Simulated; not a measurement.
# CH7BFNSi at 2 levels of theory: results, times and hardware

CH7BFNSi has 12 atoms, and is taken here with a charge of +1 and with spin multiplicity 2. A run at the r²SCAN0-D4/ANO-RCC-VTZP level (252 basis functions) needed 17 s, on 4 threads of an Intel Xeon 6975P-C (Granite Rapids). Every run below took under a minute.

Neighbour distances include: Si–F 1.61 Å, Si–N 1.70 Å, Si–C 1.87 Å, B–C 1.54 Å. Single points, computed with an electronic-structure code. Settings: unrestricted. Each run used 4 threads of an Intel Xeon 6975P-C (Granite Rapids).
- B97M-V (def2-mTZVPP, 148 functions): 11 s; energy −510.95728 hartree
- r²SCAN0-D4 (ANO-RCC-VTZP, 252 functions; also forces): 17 s; energy −511.66416 hartree

No cost ratio is given, since the runs differ in settings.

The r²SCAN0-D4/ANO-RCC-VTZP run was launched with `dft run in.yaml --threads 4 --pin off --events-out ev --progress --plain --max-ram 10444MiB`.

Times are wall-clock times, each measured once on a shared host, where other jobs can slow it. The program was a development build of December 2026, and later builds may differ in speed. Unless noted, its times include a search for a lower state from other starts. Results belong to these settings; their convergence is not shown here.
